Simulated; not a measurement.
Timings for C3H4B: PBE, CCSD(T) and more

C3H4B has 8 atoms, and is taken here with a charge of +1 and with spin multiplicity 1. A run at the CCSD(T)/def2-TZVPP level (180 basis functions) took 28 s, on 2 threads of an Arm Neoverse V1.

Neighbour distances: C–C 1.32 Å, B–C 1.45 to 1.47 Å, C–H 1.10 Å. Single points, computed with an electronic-structure code. Settings: def2-TZVPP (180 functions). Each one ran with 2 threads of an Arm Neoverse V1.

Method     Energy (hartree)  Correlation energy (hartree)  HOMO–LUMO gap (eV)  Wall time  Notes
PBE-D4     −140.96934        –                             –                   1.6 s
r²SCAN-D4  −141.07738        –                             –                   3.1 s
B3LYP-D4   −141.18764        –                             –                   2.0 s
PBE0-D4    −140.98572        –                             5.51                2.1 s
ωB97M-V    −141.10965        –                             –                   6.5 s
CCSD(T)    −140.83718        −0.57320                      –                   28 s       4 frozen orbitals

With matching settings and hardware, r²SCAN-D4 took about 1.9 times as long as PBE-D4, ωB97M-V about 4.1 times and CCSD(T) about 18 times.

The CCSD(T) run was launched with:
    dft run in.yaml --threads 2 --pin off --events-out ev --progress --plain --max-ram 4352MiB

Times are wall-clock times, each measured once on a host shared with other jobs, which makes it rough. The times of the program are those of a development build of December 2026. Unless noted, its times include a search for a lower state from other starts. Results belong to these settings; their convergence is not shown here.
